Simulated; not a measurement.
# The cost of calculations on BaYb2NbRh3

The system is a crystal of composition BaYb2NbRh3. A run at the r²SCAN level (7 atoms, 6×6×6 k mesh) finished in 1.7 min, on 1 thread of an Arm Neoverse V2. Every run below took under five minutes.

Starting cell: 7 atoms, space group P4/mmm, edges of 5.571, 5.571 and 5.064 Å, angles of 90°, 22.45 Å³ per atom. Relaxation of cell and atoms, run with an electronic-structure code. Settings: plane waves to 420 eV with PAW; a 3×3×3 k mesh; no spin polarisation. PBE took 32 s on 1 thread of an Arm Neoverse V2. Result: relaxed volume 23.03 Å³/atom, no gap.

Another cell: 7 atoms, space group P4/mmm, edges of 5.593, 5.593 and 5.423 Å, angles of 90°, 24.24 Å³ per atom. Single point with forces and stress, computed with an electronic-structure code. Settings: plane waves to 500 eV with PAW; a 6×6×6 k mesh; no spin polarisation. r²SCAN took 1.7 min on 1 thread of an Arm Neoverse V2. Result: no gap, pressure −1.9 GPa.

The r²SCAN run was launched with `dft run input.yaml --threads 1 --pin off --max-ram 2560MiB --backend cpu --events-out ev --progress --plain --runs-dir out`.

Each time is the wall time of a single run on a host shared with other jobs, which makes it rough. The program was a development build of December 2026, and later builds may differ in speed. The results hold for the settings shown, and need not be converged.
